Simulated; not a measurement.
Timings for SnGe: PBE, HSE06 and more

The system is a crystal of composition SnGe. A run at the HSE06 level (4 atoms, 6×6×2 k mesh) took 37 s, on 4 threads of an Arm Neoverse N1. Every run below took under a minute.

Cell: 4 atoms, space group P6_3/mmc, edges of 4.060, 4.060 and 6.784 Å, angles of 90°, 90° and 120°, 24.21 Å³ per atom. Single points, computed with an electronic-structure code. Settings: no spin polarisation.

Method  Basis        k mesh  Gap (eV)  Pressure (GPa)  Wall time  Hardware                    Notes
PBE     PAW, 420 eV  6×6×4   none      –               6.0 s      4 threads, Arm Neoverse V1  also bands on a path and Wannier functions
r²SCAN  PAW, 500 eV  6×6×4   none      0.0             4.9 s      4 threads, Arm Neoverse N1  also forces and stress
HSE06   PAW, 420 eV  6×6×2   none      −0.2            37 s       4 threads, Arm Neoverse N1  also forces and stress

No ratio to PBE is drawn for r²SCAN or HSE06, since the runs differ in hardware and settings.

The HSE06 run was launched with:
    dft run input.yaml --threads 4 --pin off --max-ram 3686MiB --backend cpu --events-out ev --progress --plain --runs-dir out

Each time is the wall time of a single run on a host shared with other jobs, which makes it rough. The times of the program are those of a development build of December 2026. The 6×6×2 mesh is coarse, and a denser one would cost more. The results hold for the settings shown, and need not be converged.
